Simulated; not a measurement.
# Timings for C2H7BrSi3: r²SCAN, CCSD(T) and more

C2H7BrSi3 (SMILES C#C[SiH](Br)[SiH2][SiH3]) has 13 atoms, and is taken here as neutral and with spin multiplicity 1. A run at the CCSD(T)/def2-SVP level (149 basis functions) finished in 75 s, on 2 threads of an Intel Xeon at 2.5 GHz (Skylake/Cascade Lake). Every run below took under five minutes.

Neighbour distances include: Si–Br 2.26 Å, Si–Si 2.35 Å, Si–C 1.83 Å, C–C 1.23 Å. Single points, computed with an electronic-structure code. Each one ran with 2 threads of an Intel Xeon at 2.5 GHz (Skylake/Cascade Lake).
- MP2 (def2-TZVPP, 334 functions; 26 frozen orbitals): 46 s; energy −3520.02264 hartree, correlation energy −0.94570 hartree
- CCSD(T) (def2-SVP, 149 functions; 26 frozen orbitals): 75 s; energy −3519.23585 hartree, correlation energy −0.87037 hartree

No cost ratio is given, since the runs differ in settings.

Another geometry was used too. Neighbour distances include: Si–Br 2.26 Å, Si–Si 2.31 to 2.32 Å, Si–C 1.85 Å, C–C 1.20 Å. Single point, run with an electronic-structure code. Settings: def2-SVP (149 functions); no search from other starts. r²SCAN-D4 took 4.8 s on 2 threads of an Intel Xeon at 2.5 GHz (Skylake/Cascade Lake). Result: energy −3522.25163 hartree, HOMO–LUMO gap 5.04 eV.

The CCSD(T)/def2-SVP run was launched with `dft run input.yaml --threads 2 --pin off --max-ram 5220MiB --events-out events.jsonl --progress --plain --runs-dir runs`.

Each time is the wall time of a single run on a shared host, where other jobs can slow it. The program was a development build of December 2026, and later builds may differ in speed. Unless noted, its times include a search for a lower state from other starts. The results hold for the settings shown, and need not be converged.
